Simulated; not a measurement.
# AlSi6: results and run times by method

AlSi6 has 7 atoms, and is taken here as neutral and with spin multiplicity 2. A run at the CCSD(T)/def2-SVP level (126 basis functions) took 61 s, on 4 threads of an Intel Xeon at 2.5 GHz, building on an earlier run. Every run below took under five minutes.

Neighbour distances: Si–Si 2.19 to 2.40 Å, Al–Si 2.44 to 2.80 Å. Single points, computed with an electronic-structure code. Settings: unrestricted; no search from other starts. Each one ran with 4 threads of an Intel Xeon at 2.5 GHz.

| Method | Basis | Energy (hartree) | Correlation energy (hartree) | Dipole (D) | Wall time | Notes |
| --- | --- | --- | --- | --- | --- | --- |
| PBE-D4 | def2-TZVP (259 functions) | −1978.39513 | – | 0.06 | 21 s | started from an earlier run; also forces |
| revPBE-D4 | def2-TZVP (259 functions) | −1979.01311 | – | – | 22 s | started from an earlier run |
| r²SCAN-D4 | def2-TZVP (259 functions) | −1979.18449 | – | – | 49 s | started from an earlier run |
| HF | STO-3G (63 functions) | −1952.30888 | – | – | 4.0 s |  |
| PBE0-D4 | def2-TZVP (259 functions) | −1978.53974 | – | – | 65 s | started from an earlier run |
| r²SCANh-D4 | def2-TZVP (259 functions) | −1979.16530 | – | – | 94 s | started from an earlier run |
| ωB97X-V | def2-TZVP (259 functions) | −1978.96832 | – | – | 2.1 min | started from an earlier run |
| MP2 | def2-TZVP (259 functions) | −1976.10356 | −0.71446 | – | 48 s | 35 frozen orbitals; started from an earlier run |
| CCSD(T) | def2-SVP (126 functions) | −1975.39478 | −0.69154 | – | 61 s | 35 frozen orbitals; started from an earlier run |

No ratio to PBE-D4/def2-TZVP is drawn for the higher levels, since the runs differ in settings. ⟨S²⟩ of the unrestricted determinant reaches 1.99, against 0.75 for a pure spin state. The T1 diagnostic reaches 0.056, so coupled cluster is less dependable here than usual.

The CCSD(T)/def2-SVP run was launched with `dft run in.yaml --threads 4 --pin off --events-out ev --progress --plain --max-ram 4787MiB`.

Times are wall-clock times, each measured once on a shared host, where other jobs can slow it. The times of the program are those of a development build of December 2026. The results hold for the settings shown, and need not be converged.
